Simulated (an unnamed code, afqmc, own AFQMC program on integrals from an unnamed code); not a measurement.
# SnN3H6 at 10 levels of theory: results, times and hardware

SnN3H6 has 10 atoms, and is taken here as neutral and with spin multiplicity 2. A run at the CCSD(T)/def2-QZVPP level (433 basis functions) finished in 3.3 min in the unnamed code, on one NVIDIA H100 GPU and 1 thread of an AMD EPYC 7R13 (Zen 3).

Neighbour distances: Sn–N 2.07 Å, N–H 1.02 Å. Single points, run with the unnamed code. Settings: unrestricted; core potential. Each one ran with one NVIDIA H100 GPU and 1 thread of an AMD EPYC 7R13 (Zen 3).

| Method | Basis | Energy (hartree) | Correlation energy (hartree) | Wall time | Notes |
| --- | --- | --- | --- | --- | --- |
| PBE | def2-TZVP (179 functions) | −382.04436 | – | 7.0 s |  |
| r²SCAN | def2-TZVP (179 functions) | −382.23501 | – | 6.5 s |  |
| B3LYP | def2-TZVP (179 functions) | −382.32210 | – | 7.5 s |  |
| PBE0 | def2-TZVP (179 functions) | −382.05386 | – | 9.5 s |  |
| ωB97M-V | def2-TZVP (179 functions) | −382.12115 | – | 8.5 s |  |
| B2PLYP | def2-TZVP (179 functions) | −381.82788 | – | 8.0 s | 12 frozen orbitals |
| CCSD(T) | def2-TZVPP (227 functions) | −381.07378 | −0.80891 | 10 s | 12 frozen orbitals |
| CCSD(T) | def2-QZVPP (433 functions) | −381.13408 | −0.85806 | 3.3 min | 12 frozen orbitals |

No ratio to PBE/def2-TZVP is drawn for the higher levels, because of different settings or searches for a lower state.

The geometry is the same as above. Single point, computed with afqmc (an in-house AFQMC program). Settings: def2-SVP (98 functions); unrestricted; 25 correlated electrons; integrals made beforehand. AFQMC/CISD (phaseless, with the CISD trial state; statistical error 0.43 millihartree) result: energy −380.69296 hartree.

Another geometry was used too. Neighbour distances: Sn–N 2.05 Å, N–H 1.01 Å. Single points, computed with the unnamed code. Settings: unrestricted; core potential.

| Method | Basis | Energy (hartree) | Correlation energy (hartree) | Dipole (D) | Wall time | Hardware | Notes |
| --- | --- | --- | --- | --- | --- | --- | --- |
| PBE-D4 | def2-TZVPP (227 functions) | −382.05568 | – | 1.73 | 5.5 s | 2 threads, AMD EPYC 7R13 (Zen 3) | also forces |
| MP2 | def2-QZVPP (433 functions) | −381.50516 | −1.22621 | – | 4.4 s | 1 × NVIDIA H100 + 2 threads, AMD EPYC 7R13 (Zen 3) | 7 frozen orbitals |

No cost ratio is given, since the runs differ in hardware and settings.

The CCSD(T)/def2-QZVPP run was launched with `dft run in.yaml --threads 1 --pin off --events-out ev --progress --plain --max-ram 24576MiB --backend cuda --devices 0, --max-vram 18GiB`.

Each time is the wall time of a single run on a shared host, where other jobs can slow it. Other jobs may have used the GPU too. The times of the unnamed code are those of a development build of December 2026. Unless noted, its times include a search for a lower state from other starts. The results hold for the settings shown, and need not be converged.
